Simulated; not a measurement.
# The cost of calculations on Si2H4F

Si2H4F (SMILES F[SiH2][SiH2+]) has 7 atoms, and is taken here with a charge of +1 and with spin multiplicity 1. A run at the CCSD(T)/def2-TZVPP level (171 basis functions) finished in 21 s, on 2 threads of an Arm Neoverse V2. Every run below took under a minute.

Neighbour distances: Si–Si 2.42 Å, Si–F 1.58 Å, Si–H 1.47 to 1.48 Å. Single points, computed with an electronic-structure code. Settings: def2-TZVPP (171 functions). Each one ran with 2 threads of an Arm Neoverse V2.

| Method | Energy (hartree) | Correlation energy (hartree) | HOMO–LUMO gap (eV) | Wall time | Notes |
| --- | --- | --- | --- | --- | --- |
| PBE-D4 | −680.60656 | – | – | 1.4 s |  |
| r²SCAN-D4 | −680.90693 | – | – | 2.9 s |  |
| B3LYP-D4 | −681.06072 | – | – | 2.1 s |  |
| PBE0-D4 | −680.66497 | – | 4.90 | 1.9 s |  |
| ωB97M-V | −680.93076 | – | – | 6.0 s |  |
| CCSD(T) | −679.96300 | −0.51418 | – | 21 s | 11 frozen orbitals |

With matching settings and hardware, r²SCAN-D4 took about 2.2 times as long as PBE-D4, ωB97M-V about 4.5 times and CCSD(T) about 15 times.

The CCSD(T) run was launched with `dft run in.yaml --threads 2 --pin off --events-out ev --progress --plain --max-ram 4352MiB`.

Each time is the wall time of a single run on a host shared with other jobs, which makes it rough. The times of the program are those of a development build of December 2026. Unless noted, its times include a search for a lower state from other starts. Results belong to these settings; their convergence is not shown here.
